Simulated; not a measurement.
# What PBE and CCSDT(Q) cost for GaBNH

GaBNH has 4 atoms, and is taken here with a charge of +1 and with spin multiplicity 2. A run at the CCSDT(Q)/cc-pVDZ level (60 basis functions) needed 74 s, on 1 thread of an AMD EPYC 7B13 (Zen 3). Every run below took under five minutes.

Neighbour distances: Ga–N 1.83 Å, B–N 1.26 Å, Ga–H 1.60 Å. Single points, computed with an electronic-structure code. Settings: cc-pVDZ (60 functions). Each one ran with 1 thread of an AMD EPYC 7B13 (Zen 3).

| Method | Energy (hartree) | Correlation energy (hartree) | Wall time | Notes |
| --- | --- | --- | --- | --- |
| LDA | −2000.86356 | – | 1.1 s | unrestricted |
| PBE | −2004.23743 | – | 2.5 s | unrestricted |
| r²SCAN | −2004.57390 | – | 3.9 s | unrestricted |
| HF | −2002.59039 | – | 3.4 s | unrestricted |
| B3LYP | −2004.68448 | – | 2.4 s | unrestricted |
| PBE0 | −2004.27771 | – | 2.4 s | unrestricted |
| ωB97M-V | −2004.50052 | – | 8.5 s | unrestricted |
| B2PLYP | −2004.14201 | – | 6.0 s | 16 frozen orbitals; unrestricted |
| MP2 | −2002.84450 | −0.25674 | 8.0 s | 16 frozen orbitals; restricted open-shell |
| RPA@PBE | −2002.98413 | −0.43589 | 3.2 s | 16 frozen orbitals; unrestricted |
| MRCISD+Q(9,9) | −2002.87228 | – | 21 s | frozen core; restricted open-shell |
| CCSD | −2002.86080 | −0.27041 | 27 s | 16 frozen orbitals; unrestricted |
| CCSD(T) | −2002.87305 | −0.28266 | 28 s | 16 frozen orbitals; unrestricted |
| CCSDT(Q) | −2002.87533 | −0.28494 | 74 s | 16 frozen orbitals; unrestricted |

No ratio to PBE is drawn for the higher levels, because of different settings or searches for a lower state. CCSDT(Q) lies 2.28 millihartree below CCSD(T).

The CCSDT(Q) run was launched with `dft run in.yaml --threads 1 --pin off --events-out ev --progress --plain --max-ram 2393MiB`.

Each time is the wall time of a single run on a host shared with other jobs, which makes it rough. The program was a development build of December 2026, and later builds may differ in speed. Unless noted, its times include a search for a lower state from other starts. Results belong to these settings; their convergence is not shown here.
